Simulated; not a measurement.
# C2H6Cl2F2O2W at 11 levels of theory: results, times and hardware

C2H6Cl2F2O2W (SMILES C[O][W]([F])([F])([Cl])([Cl])[O]C) has 15 atoms, and is taken here as neutral and with spin multiplicity 1. A run at the CCSD(T)/def2-TZVPP level (410 basis functions) finished in 35 s, on one NVIDIA H100 GPU and 4 threads of an AMD EPYC 7R13 (Zen 3). Every run below took under a minute.

Neighbour distances include: W–Cl 2.32 to 2.34 Å, W–F 1.86 to 1.87 Å, W–O 1.82 to 1.83 Å, C–O 1.40 Å. Single points, run with an electronic-structure code. Settings: core potential. Each one ran with one NVIDIA H100 GPU and 4 threads of an AMD EPYC 7R13 (Zen 3).

| Method | Basis | Energy (hartree) | Correlation energy (hartree) | HOMO–LUMO gap (eV) | Dipole (D) | Wall time | Notes |
| --- | --- | --- | --- | --- | --- | --- | --- |
| LDA | def2-TZVPP (410 functions) | −1411.81193 | – | 3.01 | – | 1.9 s |  |
| BLYP-D4 | def2-TZVPP (410 functions) | −1417.88773 | – | 2.98 | – | 2.3 s |  |
| B97M-V | def2-TZVPP (410 functions) | −1417.59382 | – | 3.43 | – | 3.4 s |  |
| r²SCAN-D4 | def2-TZVPP (410 functions) | −1417.73488 | – | 3.34 | 4.33 | 2.7 s | also forces |
| HSE06-D4 | def2-TZVPP (410 functions) | −1417.14443 | – | 4.20 | – | 2.6 s |  |
| PBE0-D4 | def2-TZVPP (410 functions) | −1417.18031 | – | 4.97 | – | 2.0 s |  |
| ωB97X-V | def2-TZVPP (410 functions) | −1417.60987 | – | 9.34 | – | 4.4 s |  |
| PBE-QIDH | def2-TZVPP (410 functions) | −1416.84506 | – | – | – | 2.9 s | 16 frozen orbitals |
| MP2 | def2-QZVPP (743 functions) | −1416.11933 | −2.43894 | – | – | 4.6 s | 16 frozen orbitals |
| RPA@PBE | def2-TZVPP (410 functions) | −1416.86345 | −3.39142 | – | – | 6.0 s | 16 frozen orbitals |
| CCSD(T) | def2-TZVPP (410 functions) | −1415.96994 | −2.33644 | – | – | 35 s | 16 frozen orbitals |

No ratio to LDA/def2-TZVPP is drawn for the higher levels, because of different settings or a GPU on a shared host. A busy host probably lengthened the run of RPA@PBE/def2-TZVPP.

The CCSD(T)/def2-TZVPP run was launched with `dft run in.yaml --threads 4 --pin off --events-out ev --progress --plain --max-ram 41984MiB --backend cuda --devices 0, --max-vram 37GiB`.

Each time is the wall time of a single run on a host shared with other jobs, which makes it rough. Other jobs may have used the GPU too. The program was a development build of December 2026, and later builds may differ in speed. Unless noted, its times include a search for a lower state from other starts. Results belong to these settings; their convergence is not shown here.
